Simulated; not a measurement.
# What PBE and RPA@PBE cost for In3

In3 has 3 atoms, and is taken here with a charge of −1 and with spin multiplicity 3, which need not be its ground state. A run at the RPA@PBE/def2-TZVPD level (168 basis functions) finished in 21 s, on 4 threads of an Arm Neoverse V2, building on an earlier run. Every run below took under five minutes.

Neighbour distances: In–In 2.89 to 3.27 Å. Single points, run with an electronic-structure code. Settings: def2-TZVPD (168 functions); unrestricted; no search from other starts; core potential; started from an earlier run. Each run used 4 threads of an Arm Neoverse V2.

| Method | Energy (hartree) | Correlation energy (hartree) | Wall time | Notes |
| --- | --- | --- | --- | --- |
| BLYP-D4 | −570.38862 | – | 19 s |  |
| PBE-D4 | −570.51643 | – | 16 s |  |
| r²SCAN-D4 | −570.71066 | – | 20 s |  |
| CAM-B3LYP-D4 | −570.41805 | – | 17 s |  |
| HSE06-D4 | −570.49690 | – | 15 s |  |
| PBE0-D4 | −570.49933 | – | 60 s |  |
| MP2 | −568.52822 | −0.81855 | 5.5 s | 12 frozen orbitals |
| RPA@PBE | −568.79495 | −1.15049 | 21 s | 12 frozen orbitals |

No ratio to PBE-D4 is drawn for the higher levels, because of a start from an earlier run. The highest filled level lies above zero in at least one run, where the extra charge is then held only by the finite basis. ⟨S²⟩ of the unrestricted determinant reaches 2.92, against 2.00 for a pure spin state.

The RPA@PBE run was launched with `dft run in.yaml --threads 4 --pin off --events-out ev --progress --plain --max-ram 3916MiB`.

Each time is the wall time of a single run on a shared host, where other jobs can slow it. The times of the program are those of a development build of December 2026. The results hold for the settings shown, and need not be converged.
